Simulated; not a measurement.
# Si3H6O: results and run times by method

Si3H6O (SMILES [SiH3]O[Si][SiH3]) has 10 atoms, and is taken here as neutral and with spin multiplicity 3, which need not be its ground state. A run at the r²SCAN-D4/def2-SVP level (98 basis functions) needed 8.4 s, on 2 threads of an AMD EPYC (Zen 3). Every run below took under ten seconds.

Neighbour distances: Si–Si 2.27 Å, Si–O 1.61 to 1.64 Å, Si–H 1.46 to 1.48 Å. Single points, run with an electronic-structure code. Settings: unrestricted. Each one ran with 2 threads of an AMD EPYC (Zen 3).

| Method | Basis | Energy (hartree) | Wall time | Notes |
| --- | --- | --- | --- | --- |
| r²SCAN-D4 | def2-SVP (98 functions) | −946.82283 | 8.4 s | no search from other starts |
| HF | STO-3G (38 functions) | −934.07986 | 1.3 s |  |

No ratio is drawn from the two times, since the runs differ in settings.

The r²SCAN-D4/def2-SVP run was launched with `dft run input.yaml --threads 2 --pin off --max-ram 4350MiB --events-out events.jsonl --progress --plain --runs-dir runs`.

Times are wall-clock times, each measured once on a shared host, where other jobs can slow it. The program was a development build of December 2026, and later builds may differ in speed. Unless noted, its times include a search for a lower state from other starts. Results belong to these settings; their convergence is not shown here.
